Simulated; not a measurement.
# The cost of calculations on CHBZn

CHBZn (SMILES [B]1=[CH][Zn]1) has 4 atoms, and is taken here as neutral and with spin multiplicity 3, which need not be its ground state. A run at the PBE0/def2-TZVPD level (134 basis functions) took 11 s, on 1 thread of an Arm Neoverse V2. Every run below took under a minute.

Neighbour distances: Zn–C 2.08 Å, Zn–B 1.94 Å, B–C 1.39 Å, C–H 1.09 Å. Single point, computed with an electronic-structure code. Settings: def2-TZVPD (134 functions); unrestricted. PBE0 took 11 s on 1 thread of an Arm Neoverse V2. Result: energy −1842.43853 hartree.

Another geometry was used too. Neighbour distances: Zn–C 2.06 Å, Zn–B 1.93 Å, B–C 1.40 Å, C–H 1.09 Å. Single point, run with an electronic-structure code. Settings: def2-SVP (64 functions); unrestricted; no search from other starts. r²SCAN-D4 took 3.9 s on 1 thread of an Arm Neoverse V2. Result: energy −1842.39376 hartree.

The PBE0/def2-TZVPD run was launched with `dft run input.yaml --threads 1 --pin off --max-ram 2610MiB --events-out events.jsonl --progress --plain --runs-dir runs`.

Each time is the wall time of a single run on a host shared with other jobs, which makes it rough. The times of the program are those of a development build of December 2026. Unless noted, its times include a search for a lower state from other starts. The results hold for the settings shown, and need not be converged.
